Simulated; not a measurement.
# The cost of calculations on KTe

The system is a crystal of composition KTe. A relaxation of cell and atoms at the r²SCAN+rVV10 level (4 atoms, 8×8×8 k mesh) took 6.6 min, on 2 threads of an AMD EPYC 7R13 (Zen 3). Every run below took under ten minutes.

Starting cell: 4 atoms, space group I4/mmm, edges of 10.171 Å, angles of 154.6°, 154.6° and 36.2°, 48.21 Å³ per atom. Relaxation of cell and atoms, run with an electronic-structure code. Settings: plane waves to 500 eV with PAW; an 8×8×8 k mesh; no spin polarisation. r²SCAN+rVV10 took 6.6 min on 2 threads of an AMD EPYC 7R13 (Zen 3). Result: relaxed volume 41.15 Å³/atom, gap 0.59 eV.

Starting cell: 4 atoms, space group I4/mmm, edges of 8.026 Å, angles of 145.1°, 145.1° and 50.2°, 42.13 Å³ per atom. Relaxation of cell and atoms, computed with an electronic-structure code. Settings: plane waves to 420 eV with PAW; a 6×6×6 k mesh; no spin polarisation. PBEsol took 43 s on 2 threads of an AMD EPYC 7R13 (Zen 3). Result: relaxed volume 48.21 Å³/atom, no gap.

The r²SCAN+rVV10 run was launched with `dft run input.yaml --threads 2 --pin off --max-ram 20275MiB --backend cpu --events-out ev --progress --plain --runs-dir out`.

Times are wall-clock times, each measured once on a host shared with other jobs, which makes it rough. The times of the program are those of a development build of December 2026. Gaps are read on the k mesh, which can miss the band edges. Results belong to these settings; their convergence is not shown here.
